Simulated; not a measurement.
# C5H6OSSe: results and run times by method

C5H6OSSe (SMILES COc1c[se]c(S)c1) has 14 atoms, and is taken here as neutral and with spin multiplicity 1. A run at the CCSD(T)/def2-SVP level (164 basis functions) took 40 s, on 2 threads of an Intel Xeon 6975P-C (Granite Rapids). Every run below took under a minute.

Neighbour distances include: C–Se 1.87 to 1.89 Å, C–S 1.76 Å, C–O 1.36 to 1.41 Å, C–C 1.38 to 1.44 Å. Single points, run with an electronic-structure code. Each one ran with 2 threads of an Intel Xeon 6975P-C (Granite Rapids).

| Method | Basis | Energy (hartree) | Correlation energy (hartree) | Wall time | Notes |
| --- | --- | --- | --- | --- | --- |
| MP2 | def2-TZVPP (360 functions) | −3066.62087 | −1.49563 | 19 s | 20 frozen orbitals |
| CCSD(T) | def2-SVP (164 functions) | −3065.69665 | −1.31315 | 40 s | 20 frozen orbitals |

No cost ratio is given, since the runs differ in settings.

Another geometry was used too. Neighbour distances include: C–Se 1.85 to 1.87 Å, C–S 1.76 Å, C–O 1.36 to 1.41 Å, C–C 1.36 to 1.43 Å. Single point, run with an electronic-structure code. Settings: def2-SVP (164 functions); no search from other starts. r²SCAN-D4 took 2.0 s on 2 threads of an Intel Xeon 6975P-C (Granite Rapids). Result: energy −3068.27424 hartree, HOMO–LUMO gap 3.65 eV.

The CCSD(T)/def2-SVP run was launched with `dft run input.yaml --threads 2 --pin off --max-ram 5220MiB --events-out events.jsonl --progress --plain --runs-dir runs`.

Times are wall-clock times, each measured once on a shared host, where other jobs can slow it. The program was a development build of December 2026, and later builds may differ in speed. Unless noted, its times include a search for a lower state from other starts. Results belong to these settings; their convergence is not shown here.
